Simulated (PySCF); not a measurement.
# The cost of calculations on CH4ClFSe

CH4ClFSe (SMILES C[Se]F.Cl) has 8 atoms, and is taken here as neutral and with spin multiplicity 1. An NMR calculation at the PBE0/pcSseg-2 level (234 basis functions) finished in 40 s in PySCF, on 1 thread of an Arm Neoverse V2.

Neighbour distances: Se–F 1.80 Å, C–Se 1.92 Å, Cl–H 1.30 Å, C–H 1.10 Å. No bond of normal length joins CH3FSe and HCl, which come within 1.85 Å. TDDFT calculation with polarisability, computed with PySCF 2.14.0 (with in-house routines). Settings: def2-SVPD (143 functions); density fitting. CAM-B3LYP (6 singlets and 2 triplets) took 19 s on 1 thread of an Arm Neoverse V2. Result: lowest singlet excitation 2.85 eV, HOMO–LUMO gap 7.11 eV.

The geometry is the same as above. NMR calculation with field gradients and a triplet excitation, run with PySCF 2.14.0 (with in-house routines). Settings: pcSseg-2 (234 functions); density fitting. PBE0 took 40 s on 1 thread of an Arm Neoverse V2. Result: mean C shielding 149.0 ppm, mean H shielding 27.70 ppm, HOMO–LUMO gap 4.70 eV.

Each time is the wall time of a single run on a shared host, where other jobs can slow it. The results hold for the settings shown, and need not be converged.
